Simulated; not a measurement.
# What HF and r²SCAN cost for CuSi2NH6O

CuSi2NH6O has 11 atoms, and is taken here as neutral and with spin multiplicity 1. A run at the r²SCAN-D4/def2-SVP level (125 basis functions) needed 4.5 s, on 2 threads of an Arm Neoverse V2. Every run below took under ten seconds.

Neighbour distances include: Cu–Si 2.27 Å, Si–Si 2.36 Å, Si–O 1.63 Å, Si–N 1.73 Å. Single points, computed with an electronic-structure code. Each one ran with 2 threads of an Arm Neoverse V2.

| Method | Basis | Energy (hartree) | HOMO–LUMO gap (eV) | Wall time | Notes |
| --- | --- | --- | --- | --- | --- |
| r²SCAN-D4 | def2-SVP (125 functions) | −2352.43428 | 0.81 | 4.5 s | no search from other starts |
| HF | STO-3G (52 functions) | −2322.57390 | – | 2.2 s |  |

No ratio is drawn from the two times, since the runs differ in settings.

The r²SCAN-D4/def2-SVP run was launched with `dft run input.yaml --threads 2 --pin off --max-ram 4350MiB --events-out events.jsonl --progress --plain --runs-dir runs`.

Times are wall-clock times, each measured once on a shared host, where other jobs can slow it. The program was a development build of December 2026, and later builds may differ in speed. Unless noted, its times include a search for a lower state from other starts. The results hold for the settings shown, and need not be converged.
